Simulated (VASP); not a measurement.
# How long does r²SCAN take for Gd3Ga?

The system is a crystal of composition Gd3Ga. A relaxation of cell and atoms at the r²SCAN-D3(BJ) level (4 atoms, 5×5×5 k mesh) finished in 85 min in VASP, with 1 MPI rank on an AMD EPYC (Zen 5).

Starting cell: 4 atoms, space group Pm-3m, edges of 4.759 Å, angles of 90°, 26.95 Å³ per atom. Relaxations of cell and atoms, computed with VASP 6.6.1. Further output: populations. Settings: a 5×5×5 k mesh; spin-polarised.
- PBEsol (plane waves to 600 eV with PAW (Ga_d, Gd)): 20 min with 1 MPI rank on an Intel Xeon; relaxed volume 25.45 Å³/atom, no gap, net moment 22.52 μB
- r²SCAN-D3(BJ) (plane waves to 800 eV with PAW (Ga_d, Gd)): 85 min with 1 MPI rank on an AMD EPYC (Zen 5); relaxed volume 26.20 Å³/atom, no gap, net moment 23.15 μB

No cost ratio is given, since the runs differ in hardware and settings. The time of r²SCAN-D3(BJ) includes a first relaxation with PBE, which took 41 min.

Each step of the r²SCAN-D3(BJ) run was launched with `mpirun -np 1 vasp_std > vasp.out`.

Times are wall-clock times, each measured once on a shared host, where other jobs can slow it. The results hold for the settings shown, and need not be converged.
